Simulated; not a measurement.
The cost of calculations on CH6SSi2

CH6SSi2 (SMILES C1[SiH2][SiH2]S1) has 10 atoms, and is taken here as neutral and with spin multiplicity 1. A run at the CCSD(T)/def2-TZVPP level (241 basis functions) finished in 1.7 min, on 2 threads of an AMD EPYC 9B45 (Zen 5). Every run below took under five minutes.

Neighbour distances include: Si–S 2.16 Å, Si–Si 2.32 Å, C–S 1.84 Å, Si–C 1.90 Å. Single points, computed with an electronic-structure code. Each one ran with 2 threads of an AMD EPYC 9B45 (Zen 5).

Method     Basis                       Energy (hartree)  Correlation energy (hartree)  HOMO–LUMO gap (eV)  Dipole (D)  Wall time  Notes
LDA        def2-TZVPP (241 functions)  −1014.85765       –                             4.16                –           0.85 s
BLYP-D4    def2-TZVPP (241 functions)  −1018.92679       –                             4.26                –           1.4 s
B97M-V     def2-TZVPP (241 functions)  −1018.70154       –                             4.80                –           5.5 s
r²SCAN-D4  def2-TZVPP (241 functions)  −1018.84369       –                             4.81                1.42        2.9 s      also forces
HF         def2-TZVPP (241 functions)  −1016.81196       –                             –                   –           1.1 s
HSE06-D4   def2-TZVPP (241 functions)  −1018.50086       –                             5.52                –           2.2 s
LC-ωPBE    def2-TZVPP (241 functions)  −1018.62530       –                             11.04               –           1.8 s
PBE0-D4    def2-TZVPP (241 functions)  −1018.52472       –                             6.29                –           2.0 s
PBE-QIDH   def2-TZVPP (241 functions)  −1018.25326       –                             –                   –           3.4 s      16 frozen orbitals
MP2        def2-QZVPP (447 functions)  −1017.47692       −0.63426                      –                   –           14 s       16 frozen orbitals
RPA@PBE    def2-TZVPP (241 functions)  −1017.81435       −1.05965                      –                   –           2.7 s      16 frozen orbitals
CCSD(T)    def2-TZVPP (241 functions)  −1017.48800       −0.67603                      –                   –           1.7 min    16 frozen orbitals

On like hardware and at like settings, PBE-QIDH/def2-TZVPP took about 2.3 times as long as BLYP-D4/def2-TZVPP, RPA@PBE/def2-TZVPP about 1.9 times and CCSD(T)/def2-TZVPP about 72 times. No ratio to BLYP-D4/def2-TZVPP is drawn for r²SCAN-D4/def2-TZVPP or MP2/def2-QZVPP, since the runs differ in settings.

The CCSD(T)/def2-TZVPP run was launched with:
    dft run in.yaml --threads 2 --pin off --events-out ev --progress --plain --max-ram 4352MiB

Times are wall-clock times, each measured once on a host shared with other jobs, which makes it rough. The times of the program are those of a development build of December 2026. Unless noted, its times include a search for a lower state from other starts. The results hold for the settings shown, and need not be converged.
